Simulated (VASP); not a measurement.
# What PBEsol and r²SCAN cost for NaSr3

The system is a crystal of composition NaSr3. A run at the r²SCAN level (4 atoms, 8×8×8 k mesh) finished in 7.5 min in VASP, with 1 MPI rank on an Intel Xeon. Every run below took under ten minutes.

Starting cell: 4 atoms, space group Pm-3m, edges of 5.907 Å, angles of 90°, 51.54 Å³ per atom. Relaxation of cell and atoms, run with VASP 6.6.1. Settings: plane waves to 500 eV with PAW (Na_pv, Sr_sv); a 5×5×5 k mesh; no spin polarisation. PBEsol took 2.0 min with 1 MPI rank on an Intel Xeon. Result: relaxed volume 48.79 Å³/atom, no gap.

Another cell: 4 atoms, space group Pm-3m, edges of 5.935 Å, angles of 90°, 52.25 Å³ per atom. Single point, computed with VASP 6.6.1. Settings: plane waves to 550 eV with PAW (Na_pv, Sr_sv); an 8×8×8 k mesh; no spin polarisation. r²SCAN took 7.5 min with 1 MPI rank on an Intel Xeon. Result: no gap, pressure 0.0 GPa.

The time of r²SCAN includes a first step with PBE, which took 1.8 min.

Each step of the r²SCAN run was launched with `mpirun -np 1 vasp_std > vasp.out`.

Each time is the wall time of a single run on a shared host, where other jobs can slow it. The results hold for the settings shown, and need not be converged.
